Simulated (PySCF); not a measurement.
# Timings for C3H8O: BP86, PBE0 and more

C3H8O (SMILES CC(C)O) has 12 atoms, and is taken here as neutral and with spin multiplicity 1. A run at the PBE0-D3(BJ)/def2-TZVPP level (236 basis functions) finished in 14 s in PySCF, on 1 thread of an Arm Neoverse N1. Every run below took under a minute.

Neighbour distances: C–O 1.41 Å, C–C 1.51 to 1.52 Å, O–H 0.96 Å, C–H 1.10 to 1.11 Å. Single points, computed with PySCF 2.14.0 (with in-house routines). Settings: density fitting. Each run used 1 thread of an Arm Neoverse N1.

| Method | Basis | Energy (hartree) | HOMO–LUMO gap (eV) | Dipole (D) | Wall time |
| --- | --- | --- | --- | --- | --- |
| BP86-D3(BJ) | def2-TZVP (172 functions) | −194.44223 | 6.45 | 1.50 | 17 s |
| OPBE | def2-TZVP (172 functions) | −194.34480 | 6.37 | 1.43 | 17 s |
| M06-L | def2-TZVP (172 functions) | −194.40087 | 7.34 | 1.50 | 31 s |
| HF | def2-TZVP (172 functions) | −193.19745 | 15.32 | 1.71 | 2.3 s |
| B3LYP-D3(BJ) | def2-TZVP (172 functions) | −194.45432 | 8.11 | 1.57 | 9.0 s |
| B97-2 | def2-TZVP (172 functions) | −194.36614 | 8.45 | 1.55 | 8.9 s |
| PBE0-D3(BJ) | def2-TZVP (172 functions) | −194.21023 | 8.70 | 1.56 | 8.9 s |
| PBE0-D3(BJ) | def2-TZVPP (236 functions) | −194.21388 | 8.70 | 1.53 | 14 s |

At the same numerical settings on the same kind of machine, PBE0-D3(BJ)/def2-TZVP took about 0.51 times as long as BP86-D3(BJ)/def2-TZVP. A ratio under one can come from fewer iterations or a quieter host. No ratio to BP86-D3(BJ)/def2-TZVP is drawn for M06-L/def2-TZVP or PBE0-D3(BJ)/def2-TZVPP, since the runs differ in settings.

Times are wall-clock times, each measured once on a host shared with other jobs, which makes it rough. The results hold for the settings shown, and need not be converged.
